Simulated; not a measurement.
# How long does CCSD(T) take for C3H6BrGeN?

C3H6BrGeN (SMILES CC#[C][GeH]([NH2])[Br]) has 12 atoms, and is taken here as neutral and with spin multiplicity 1. A run at the CCSD(T)/def2-SVP level (150 basis functions) took 35 s, on 4 threads of an Arm Neoverse V2. Every run below took under a minute.

Neighbour distances include: Ge–Br 2.34 Å, Ge–N 1.83 Å, Ge–C 1.89 Å, C–C 1.23 to 1.45 Å. Single points, run with an electronic-structure code. Each run used 4 threads of an Arm Neoverse V2.

| Method | Basis | Energy (hartree) | Correlation energy (hartree) | Wall time | Notes |
| --- | --- | --- | --- | --- | --- |
| MP2 | def2-TZVPP (304 functions) | −4820.62884 | −1.21428 | 7.2 s | 22 frozen orbitals |
| CCSD(T) | def2-SVP (150 functions) | −4819.71880 | −1.08404 | 35 s | 22 frozen orbitals |

No cost ratio is given, since the runs differ in settings.

Another geometry was used too. Neighbour distances include: Ge–Br 2.28 Å, Ge–N 1.81 Å, Ge–C 1.91 Å, C–C 1.21 to 1.44 Å. Single point, run with an electronic-structure code. Settings: def2-SVP (150 functions); no search from other starts. r²SCAN-D4 took 1.6 s on 4 threads of an Arm Neoverse V2. Result: energy −4823.02463 hartree.

The CCSD(T)/def2-SVP run was launched with `dft run input.yaml --threads 4 --pin off --max-ram 7830MiB --events-out events.jsonl --progress --plain --runs-dir runs`.

Each time is the wall time of a single run on a host shared with other jobs, which makes it rough. The program was a development build of December 2026, and later builds may differ in speed. Unless noted, its times include a search for a lower state from other starts. Results belong to these settings; their convergence is not shown here.
